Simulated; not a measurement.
# The cost of calculations on Si12

Si12 has 12 atoms, and is taken here as neutral and with spin multiplicity 3, which need not be its ground state. A run at the PBE0-D4/def2-SVP level (216 basis functions) took 53 s, on 4 threads of an Intel Xeon at 2.5 GHz. Every run below took under five minutes.

Neighbour distances: Si–Si 2.21 to 2.65 Å. Single points, run with an electronic-structure code. Settings: def2-SVP (216 functions); unrestricted; no search from other starts. Each one ran with 4 threads of an Intel Xeon at 2.5 GHz.
- PBE-D4 (started from an earlier run): 24 s; energy −3471.09988 hartree
- r²SCAN-D4 (started from an earlier run): 75 s; energy −3472.47040 hartree
- PBE0-D4: 53 s; energy −3471.36656 hartree

No ratio to PBE-D4 is drawn for r²SCAN-D4 or PBE0-D4, because of different settings or a start from an earlier run.

The PBE0-D4 run was launched with `dft run in.yaml --threads 4 --pin off --events-out ev --progress --plain --max-ram 6963MiB`.

Each time is the wall time of a single run on a host shared with other jobs, which makes it rough. The times of the program are those of a development build of December 2026. The results hold for the settings shown, and need not be converged.
